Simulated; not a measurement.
# GeSbNHCl at 3 levels of theory: results, times and hardware

GeSbNHCl has 5 atoms, and is taken here as neutral and with spin multiplicity 1. A run at the CCSD(T)/def2-SVP level (95 basis functions) finished in 34 s, on 1 thread of an AMD EPYC 7R43 (Zen 3). Every run below took under a minute.

Neighbour distances include: Sb–Cl 2.61 Å, Sb–N 2.12 Å, Ge–Cl 2.48 Å, Ge–N 1.81 Å. Single points, run with an electronic-structure code. Settings: core potential. Each one ran with 1 thread of an AMD EPYC 7R43 (Zen 3).
- MP2 (def2-TZVPP, 185 functions; 19 frozen orbitals): 30 s; energy −2830.16943 hartree, correlation energy −0.96083 hartree
- CCSD(T) (def2-SVP, 95 functions; 19 frozen orbitals): 34 s; energy −2829.37037 hartree, correlation energy −0.66105 hartree

No ratio is drawn from the two times, since the runs differ in settings.

Another geometry was used too. Neighbour distances include: Sb–Cl 2.68 Å, Sb–N 2.14 Å, Ge–Cl 2.30 Å, Ge–N 1.76 Å. Single point, run with an electronic-structure code. Settings: def2-SVP (95 functions); no search from other starts; core potential. r²SCAN-D4 took 3.6 s on 1 thread of an AMD EPYC 7R43 (Zen 3). Result: energy −2832.40377 hartree, HOMO–LUMO gap 0.51 eV.

The CCSD(T)/def2-SVP run was launched with `dft run input.yaml --threads 1 --pin off --max-ram 2610MiB --events-out events.jsonl --progress --plain --runs-dir runs`.

Each time is the wall time of a single run on a host shared with other jobs, which makes it rough. The program was a development build of December 2026, and later builds may differ in speed. Unless noted, its times include a search for a lower state from other starts. The results hold for the settings shown, and need not be converged.
